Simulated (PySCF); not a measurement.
# C3H6BNS: results and run times by method

C3H6BNS (SMILES CB(C)N=C=S) has 12 atoms, and is taken here as neutral and with spin multiplicity 1. An NMR calculation at the B3LYP/pcSseg-1 level (139 basis functions) finished in 9.5 s in PySCF, on 1 thread of an Arm Neoverse V1. Every run below took under a minute.

Neighbour distances include: C–S 1.58 Å, C–N 1.19 Å, B–N 1.43 Å, B–C 1.57 Å. NMR calculations, run with PySCF 2.14.0 (with in-house routines). Settings: pcSseg-1 (139 functions); density fitting. Each run used 1 thread of an Arm Neoverse V1.

| Method | Mean C shielding (ppm) | Mean H shielding (ppm) | HOMO–LUMO gap (eV) | Wall time | Notes |
| --- | --- | --- | --- | --- | --- |
| B3LYP | 118.4 | 30.67 | 5.08 | 9.5 s |  |
| PBE0 | 123.1 | 30.52 | 5.47 | 16 s | also field gradients and fields on a grid |

No ratio is drawn from the two times, since the runs differ in settings.

Times are wall-clock times, each measured once on a shared host, where other jobs can slow it. The results hold for the settings shown, and need not be converged.
